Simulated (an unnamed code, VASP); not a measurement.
# How long does B3LYP take for NiAl?

The system is a crystal of composition NiAl. A relaxation of cell and atoms at the B3LYP level (2 atoms, 5×5×5 k mesh) finished in 27 min in VASP, with 1 MPI rank on an AMD EPYC (Zen 5).

Starting cell: 2 atoms, space group Pm-3m, edges of 2.881 Å, angles of 90°, 11.96 Å³ per atom. Relaxations of cell and atoms, run with VASP 6.6.1. Further output: populations. Settings: plane waves to 600 eV with PAW (Al, Ni); spin-polarised.

| Method | k mesh | Relaxed volume (Å³/atom) | Gap (eV) | Net moment (μB) | Wall time | Hardware |
| --- | --- | --- | --- | --- | --- | --- |
| PBE | 9×9×9 | 12.10 | none | 0.00 | 64 s | 1 MPI rank, Intel Xeon Platinum 8259CL (Cascade Lake) |
| RPBE | 9×9×9 | 12.39 | none | 0.00 | 63 s | 1 MPI rank, Intel Xeon Platinum 8259CL (Cascade Lake) |
| r²SCAN | 9×9×9 | 11.71 | none | 0.00 | 4.4 min | 1 MPI rank, Intel Xeon Platinum 8259CL (Cascade Lake) |
| B3LYP | 5×5×5 | 12.17 | none | 0.06 | 27 min | 1 MPI rank, AMD EPYC (Zen 5) |
| HSE06 | 5×5×5 | 11.79 | none | 0.44 | 36 min | 1 MPI rank, AMD EPYC (Zen 5) |
| PBE0 | 5×5×5 | 11.82 | none | 0.06 | 38 min | 1 MPI rank, AMD EPYC (Zen 4) |

No ratio to PBE is drawn for the higher levels, because of different hardware or settings or possibly different numbers of steps. The cell relaxes to 11.71 Å³ per atom with r²SCAN, against 12.10 with PBE. The time of r²SCAN includes a first step with PBE, which took 34 s. The times of B3LYP, HSE06 and PBE0 include a first relaxation with PBE, which took 22 s, 24 s and 32 s.

The cell is the same as at the start above. Single points, run with the unnamed code.

| Method | Basis | k mesh | Gap (eV) | Pressure (GPa) | Net moment (μB) | Notes |
| --- | --- | --- | --- | --- | --- | --- |
| PBE | PAW, 600 eV | 18×18×18 | none | – | – | no spin polarisation |
| r²SCAN | PAW, 500 eV | 9×9×9 | none | −3.2 | 0.00 | spin-polarised; also forces, stress and fields on a grid |
| r²SCANh | PAW, 500 eV | 5×5×5 | none | −4.0 | 0.44 | spin-polarised; also forces and stress |

No ratio to PBE is drawn for r²SCAN or r²SCANh, since the runs differ in hardware and settings.

Each step of the B3LYP run was launched with `mpirun -np 1 vasp_std > vasp.out`.

Each time is the wall time of a single run on a shared host, where other jobs can slow it. Some runs may not have reached the lowest state. Results belong to these settings; their convergence is not shown here.
